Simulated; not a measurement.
Timings for Ba2Sr25Ti27O81: PBEsol and HSE06

The system is a periodic cell of composition Ba2Sr25Ti27O81. A run at the HSE06 level (135 atoms, 1×1×1 k mesh) needed 2.1 min, on one NVIDIA H100 GPU and 4 threads of an AMD EPYC 7R13 (Zen 3). Every run below took under five minutes.

Cell: 135 atoms, space group R-3m, edges of 11.687 Å, angles of 90°, 11.83 Å³ per atom. Single point with forces, populations and analysis of states, run with an electronic-structure code. Settings: plane waves to 420 eV with PAW; a 1×1×1 k mesh; no spin polarisation. HSE06 took 2.1 min on one NVIDIA H100 GPU and 4 threads of an AMD EPYC 7R13 (Zen 3). Result: gap 3.63 eV, largest force 0.017 eV/Å.

Starting cell: 135 atoms, space group P1, edges of 11.688 Å, angles of 90°, 11.83 Å³ per atom. Relaxation of the atoms and part of the cell, run with an electronic-structure code. Further output: populations. Settings: plane waves to 420 eV with PAW; a 1×1×1 shifted k mesh; no spin polarisation. PBEsol took 21 s on one NVIDIA H100 GPU and 4 threads of an AMD EPYC 7R13 (Zen 3). Result: relaxed volume 11.83 Å³/atom, gap 2.76 eV.

The HSE06 run was launched with:
    dft run in.yaml --threads 4 --pin off --max-ram 61750MiB --runs-dir r --events-out ev --progress --plain --backend cuda --devices 0, --max-vram 37GiB

Times are wall-clock times, each measured once on a host shared with other jobs, which makes it rough. Other jobs may have used the GPU too. The times of the program are those of a development build of December 2026. Gaps are read on the k mesh, which can miss the band edges. Results belong to these settings; their convergence is not shown here.
